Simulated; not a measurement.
The cost of calculations on GeAs4

The system is a crystal of composition GeAs4. A run at the r²SCAN level (5 atoms, 10×10×10 k mesh) took 56 s, on 1 thread of an Intel Xeon Platinum 8488C (Sapphire Rapids). Every run below took under five minutes.

Cell: 5 atoms, space group I4/m, edges of 6.093 Å, angles of 94.7°, 94.7° and 146.6°, 23.83 Å³ per atom. Single points with forces and stress, computed with an electronic-structure code. Settings: a 10×10×10 k mesh; no spin polarisation.

Method  Basis        Gap (eV)  Pressure (GPa)  Largest force (eV/Å)  Wall time  Hardware                                               Notes
PBE     PAW, 420 eV  none      0.0             0.006                 3.7 min    1 thread, AMD EPYC 7R43 (Zen 3)                        also bands on a path, DOS, Bader charges and populations
r²SCAN  PAW, 500 eV  none      −1.7            0.421                 56 s       1 thread, Intel Xeon Platinum 8488C (Sapphire Rapids)

No ratio is drawn from the two times, since the runs differ in hardware and settings.

The r²SCAN run was launched with:
    dft run input.yaml --threads 1 --pin off --max-ram 2560MiB --backend cpu --events-out ev --progress --plain --runs-dir out

Times are wall-clock times, each measured once on a host shared with other jobs, which makes it rough. The program was a development build of December 2026, and later builds may differ in speed. Results belong to these settings; their convergence is not shown here.
